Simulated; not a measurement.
# The cost of calculations on Lu2Ni2Al

The system is a crystal of composition Lu2Ni2Al. A relaxation of cell and atoms at the r²SCAN level (5 atoms, 10×10×10 k mesh) took 86 s, on 8 threads of an Arm Neoverse V2. Every run below took under five minutes.

Starting cell: 5 atoms, space group Immm, edges of 5.244 Å, angles of 133.8°, 119.4° and 79.5°, 17.57 Å³ per atom. Relaxations of cell and atoms, computed with an electronic-structure code. Settings: a 10×10×10 k mesh; no spin polarisation.

| Method | Basis | Relaxed volume (Å³/atom) | Gap (eV) | Wall time | Hardware | Notes |
| --- | --- | --- | --- | --- | --- | --- |
| PBE | PAW, 420 eV | 17.92 | none | 72 s | 8 threads, Arm Neoverse V1 | also fields on a grid |
| PBEsol | PAW, 420 eV | 17.14 | none | 53 s | 8 threads, Arm Neoverse V2 | also fields on a grid |
| r²SCAN | PAW, 500 eV | 17.48 | none | 86 s | 8 threads, Arm Neoverse V2 |  |

No ratio to PBE is drawn for r²SCAN, since the runs differ in hardware and settings.

The r²SCAN run was launched with `dft run input.yaml --threads 8 --pin off --max-ram 14336MiB --backend cpu --events-out ev --progress --plain --runs-dir out`.

Each time is the wall time of a single run on a host shared with other jobs, which makes it rough. The program was a development build of December 2026, and later builds may differ in speed. Results belong to these settings; their convergence is not shown here.
